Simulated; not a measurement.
# How long does PBE0 take for COS2?

COS2 (SMILES O=C1SS1) has 4 atoms, and is taken here as neutral and with spin multiplicity 3, which need not be its ground state. A run at the PBE0/def2-TZVPD level (169 basis functions) needed 5.1 s, on 2 threads of an Arm Neoverse V2. Every run below took under ten seconds.

Neighbour distances: S–S 2.15 Å, C–S 1.75 Å, C–O 1.18 Å. Single point, run with an electronic-structure code. Settings: def2-TZVPD (169 functions); unrestricted. PBE0 took 5.1 s on 2 threads of an Arm Neoverse V2. Result: energy −909.29401 hartree.

Another geometry was used too. Neighbour distances: S–S 2.12 Å, C–S 1.73 Å, C–O 1.17 Å. Single point, run with an electronic-structure code. Settings: def2-SVP (64 functions); unrestricted; no search from other starts. r²SCAN-D4 took 1.7 s on 2 threads of an Arm Neoverse V2. Result: energy −909.16380 hartree.

The PBE0/def2-TZVPD run was launched with `dft run input.yaml --threads 2 --pin off --max-ram 4350MiB --events-out events.jsonl --progress --plain --runs-dir runs`.

Times are wall-clock times, each measured once on a host shared with other jobs, which makes it rough. The times of the program are those of a development build of December 2026. Unless noted, its times include a search for a lower state from other starts. The results hold for the settings shown, and need not be converged.
